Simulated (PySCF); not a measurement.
# C5H4F2: results and run times by method

C5H4F2 (SMILES C#CC1(F)CC1F) has 11 atoms, and is taken here as neutral and with spin multiplicity 1. An NMR calculation at the PBE0/pcSseg-1 level (139 basis functions) finished in 31 s in PySCF, on 1 thread of an Arm Neoverse N1.

Neighbour distances: C–F 1.36 to 1.37 Å, C–C 1.20 to 1.51 Å, C–H 1.05 to 1.08 Å. NMR calculations, computed with PySCF 2.14.0 (with in-house routines). Settings: pcSseg-1 (139 functions); density fitting.

| Method | Mean C shielding (ppm) | Mean H shielding (ppm) | HOMO–LUMO gap (eV) | Wall time | Hardware | Notes |
| --- | --- | --- | --- | --- | --- | --- |
| revPBE | 113.4 | 29.24 | 5.40 | 13 s | 1 thread, AMD EPYC 7R43 (Zen 3) |  |
| PBE0 | 117.6 | 29.14 | 7.73 | 31 s | 1 thread, Arm Neoverse N1 | also field gradients and fields on a grid |

No cost ratio is given, since the runs differ in hardware and settings.

Times are wall-clock times, each measured once on a shared host, where other jobs can slow it. Results belong to these settings; their convergence is not shown here.
